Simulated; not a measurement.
How long does r²SCAN take for In4Bi?

The system is a crystal of composition In4Bi. A run at the r²SCAN level (5 atoms, 12×12×4 k mesh) needed 64 s, on 2 threads of an Intel Xeon at 2.7 GHz.

Cell: 5 atoms, space group C2/m, edges of 3.255, 3.255 and 14.894 Å, angles of 90.3°, 90.3° and 66.2°, 28.88 Å³ per atom. Single points with forces, stress, Bader charges and fields on a grid, run with an electronic-structure code. Settings: plane waves to 500 eV with PAW; a 12×12×4 k mesh; no spin polarisation. Each one ran with 2 threads of an Intel Xeon at 2.7 GHz.

Method  Gap (eV)  Pressure (GPa)  Largest force (eV/Å)  Wall time
PBE     none      0.4             0.029                 74 s
r²SCAN  none      −1.0            0.039                 64 s

No cost ratio is given, since the runs differ in settings.

The r²SCAN run was launched with:
    dft run input.yaml --threads 2 --pin off --max-ram 4096MiB --backend cpu --events-out ev --progress --plain --runs-dir out

Each time is the wall time of a single run on a host shared with other jobs, which makes it rough. The program was a development build of December 2026, and later builds may differ in speed. The results hold for the settings shown, and need not be converged.
